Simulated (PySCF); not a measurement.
# Timings for C5H11B: BP86 and PBE0

C5H11B (SMILES C=C(C)B(C)C) has 17 atoms, and is taken here as neutral and with spin multiplicity 1. An NMR calculation at the PBE0/pcSseg-1 level (157 basis functions) finished in 17 s in PySCF, on 1 thread of an Arm Neoverse V2. Every run below took under a minute.

Neighbour distances: C–C 1.34 to 1.51 Å, B–C 1.57 to 1.58 Å, C–H 1.08 to 1.09 Å. NMR calculations, computed with PySCF 2.14.0 (with in-house routines). Settings: pcSseg-1 (157 functions); density fitting. Hardware for each run: 1 thread of an Arm Neoverse V2.
- BP86: 19 s; mean C shielding 111.4 ppm, mean H shielding 29.44 ppm, HOMO–LUMO gap 4.23 eV
- PBE0 (also field gradients): 17 s; mean C shielding 116.0 ppm, mean H shielding 29.45 ppm, HOMO–LUMO gap 6.25 eV

No ratio is drawn from the two times, since the runs differ in settings.

Each time is the wall time of a single run on a host shared with other jobs, which makes it rough. The results hold for the settings shown, and need not be converged.
